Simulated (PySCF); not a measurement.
# What PBE and B3LYP cost for C2H6OSi2

C2H6OSi2 (SMILES C#C[SiH2][SiH2]O) has 11 atoms, and is taken here as neutral and with spin multiplicity 1. An NMR calculation at the B3LYP/pcSseg-2 level (278 basis functions) took 26 s in PySCF, on 1 thread of an Intel Xeon 6975P-C (Granite Rapids). Every run below took under a minute.

Neighbour distances include: Si–Si 2.35 Å, Si–O 1.67 Å, Si–C 1.84 Å, C–C 1.22 Å. NMR calculations, computed with PySCF 2.14.0 (with in-house routines). Settings: pcSseg-2 (278 functions); density fitting. Each one ran with 1 thread of an Intel Xeon 6975P-C (Granite Rapids).

| Method | Mean C shielding (ppm) | Mean H shielding (ppm) | HOMO–LUMO gap (eV) | Wall time |
| --- | --- | --- | --- | --- |
| LDA | 78.5 | 26.75 | 4.91 | 25 s |
| PBE | 83.8 | 27.31 | 5.01 | 34 s |
| B3LYP | 83.2 | 27.65 | 6.67 | 26 s |
| CAM-B3LYP | 83.2 | 27.61 | 9.38 | 34 s |
| PBE0 | 86.1 | 27.46 | 7.04 | 25 s |

With matching settings and hardware, PBE0 took about 0.74 times as long as PBE. A ratio under one can come from fewer iterations or a quieter host.

Each time is the wall time of a single run on a shared host, where other jobs can slow it. Results belong to these settings; their convergence is not shown here.
